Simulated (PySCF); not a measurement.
# C5H10OS at 2 levels of theory: results, times and hardware

C5H10OS (SMILES COC1CCCS1) has 17 atoms, and is taken here as neutral and with spin multiplicity 1. A run at the B3LYP/def2-TZVP level (283 basis functions) took 57 s in PySCF, on 1 thread of an Intel Xeon at 2.5 GHz. Every run below took under a minute.

Neighbour distances: C–S 1.83 to 1.85 Å, C–O 1.39 to 1.40 Å, C–C 1.52 Å, C–H 1.10 to 1.11 Å. NMR calculation with field gradients, computed with PySCF 2.14.0 (with in-house routines). Settings: pcSseg-1 (176 functions); density fitting; continuum solvent, chloroform. PBE0 took 54 s on 1 thread of an Intel Xeon at 2.5 GHz. Result: mean C shielding 133.2 ppm, mean H shielding 28.50 ppm, HOMO–LUMO gap 7.59 eV.

The geometry is the same as above. Single point, computed with PySCF 2.14.0 (with in-house routines). Settings: def2-TZVP (283 functions); density fitting; continuum solvent, chloroform. B3LYP took 57 s on 1 thread of an Intel Xeon at 2.5 GHz. Result: energy −670.09843 hartree, HOMO–LUMO gap 6.87 eV, dipole 1.34 D.

Each time is the wall time of a single run on a host shared with other jobs, which makes it rough. The results hold for the settings shown, and need not be converged.
